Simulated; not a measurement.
# The cost of calculations on C2H7ClInNO

C2H7ClInNO (SMILES C[N](C)[In]([OH])[Cl]) has 13 atoms, and is taken here as neutral and with spin multiplicity 1. A run at the CCSD(T)/def2-TZVPP level (314 basis functions) finished in 5.0 s, on one NVIDIA H100 GPU and 2 threads of an AMD EPYC 7R13 (Zen 3).

Neighbour distances include: In–Cl 2.33 Å, In–O 1.97 Å, In–N 1.98 Å, C–N 1.44 Å. Single points, run with an electronic-structure code. Settings: core potential. Each run used one NVIDIA H100 GPU and 2 threads of an AMD EPYC 7R13 (Zen 3).

| Method | Basis | Energy (hartree) | Correlation energy (hartree) | HOMO–LUMO gap (eV) | Dipole (D) | Wall time | Notes |
| --- | --- | --- | --- | --- | --- | --- | --- |
| PBE-D4 | def2-TZVPP (314 functions) | −860.46544 | – | 2.63 | 1.56 | 2.3 s | also forces |
| r²SCAN-D4 | def2-TZVPP (314 functions) | −860.82625 | – | 3.07 | 1.58 | 2.4 s | also forces |
| B3LYP-D4 | def2-TZVPP (314 functions) | −861.00282 | – | 4.28 | 1.49 | 2.3 s | also forces |
| PBE0-D4 | def2-TZVPP (314 functions) | −860.51391 | – | 4.78 | – | 1.7 s |  |
| ωB97X-V | def2-TZVPP (314 functions) | −860.74669 | – | 9.21 | – | 3.5 s |  |
| B2PLYP | def2-TZVPP (314 functions) | −860.39021 | – | – | – | 2.4 s | 13 frozen orbitals |
| MP2 | def2-QZVPP (590 functions) | −859.56481 | −1.54746 | – | – | 4.3 s | 13 frozen orbitals |
| CCSD(T) | def2-TZVPP (314 functions) | −859.35927 | −1.36676 | – | – | 5.0 s | 13 frozen orbitals |

No ratio to PBE-D4/def2-TZVPP is drawn for the higher levels, because of different settings or a GPU on a shared host.

The CCSD(T)/def2-TZVPP run was launched with `dft run in.yaml --threads 2 --pin off --events-out ev --progress --plain --max-ram 31744MiB --backend cuda --devices 0, --max-vram 18GiB`.

Times are wall-clock times, each measured once on a shared host, where other jobs can slow it. Other jobs may have used the GPU too. The program was a development build of December 2026, and later builds may differ in speed. Unless noted, its times include a search for a lower state from other starts. The results hold for the settings shown, and need not be converged.
